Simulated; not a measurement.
# The cost of calculations on La2TaF2

The system is a periodic cell of composition La2TaF2. A run at the r²SCAN level (10 atoms, 8×8×2 k mesh) took 8.5 min, on 1 thread of an Arm Neoverse V1. Every run below took under ten minutes.

Cell: 10 atoms, edges of 3.779, 3.781 and 15.636 Å, angles of 90°, 90.1° and 90°, 22.34 Å³ per atom. Single points with forces and stress, run with an electronic-structure code. Settings: no spin polarisation. Each run used 1 thread of an Arm Neoverse V1.

| Method | Basis | k mesh | Gap (eV) | Pressure (GPa) | Largest force (eV/Å) | Wall time | Notes |
| --- | --- | --- | --- | --- | --- | --- | --- |
| PBE | PAW, 420 eV | 6×6×2 | none | 0.1 | 0.169 | 37 s |  |
| r²SCAN | PAW, 500 eV | 8×8×2 | none | −1.1 | 0.307 | 8.5 min | also bands on a path, DOS, Bader charges, populations and fields on a grid |

No ratio is drawn from the two times, since the runs differ in settings.

The r²SCAN run was launched with `dft run input.yaml --threads 1 --pin off --max-ram 2560MiB --backend cpu --events-out ev --progress --plain --runs-dir out`.

Times are wall-clock times, each measured once on a shared host, where other jobs can slow it. The program was a development build of December 2026, and later builds may differ in speed. Results belong to these settings; their convergence is not shown here.
